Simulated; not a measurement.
# What HF and r²SCAN cost for AlBSi2H5F

AlBSi2H5F has 10 atoms, and is taken here as neutral and with spin multiplicity 1. A run at the r²SCAN-D4/def2-SVP level (107 basis functions) took 1.1 s, on 2 threads of an Intel Xeon 6975P-C (Granite Rapids).

Neighbour distances include: Al–Si 2.42 to 2.72 Å, Al–F 1.66 Å, B–Si 1.90 to 1.98 Å, Al–B 2.43 Å. Single points, computed with an electronic-structure code. Each run used 2 threads of an Intel Xeon 6975P-C (Granite Rapids).
- r²SCAN-D4 (def2-SVP, 107 functions; no search from other starts): 1.1 s; energy −948.58417 hartree, HOMO–LUMO gap 1.32 eV
- HF (STO-3G, 42 functions): 0.16 s; energy −935.42061 hartree

No ratio is drawn from the two times, since the runs differ in settings.

The r²SCAN-D4/def2-SVP run was launched with `dft run input.yaml --threads 2 --pin off --max-ram 4350MiB --events-out events.jsonl --progress --plain --runs-dir runs`.

Each time is the wall time of a single run on a host shared with other jobs, which makes it rough. The times of the program are those of a development build of December 2026. Unless noted, its times include a search for a lower state from other starts. Results belong to these settings; their convergence is not shown here.
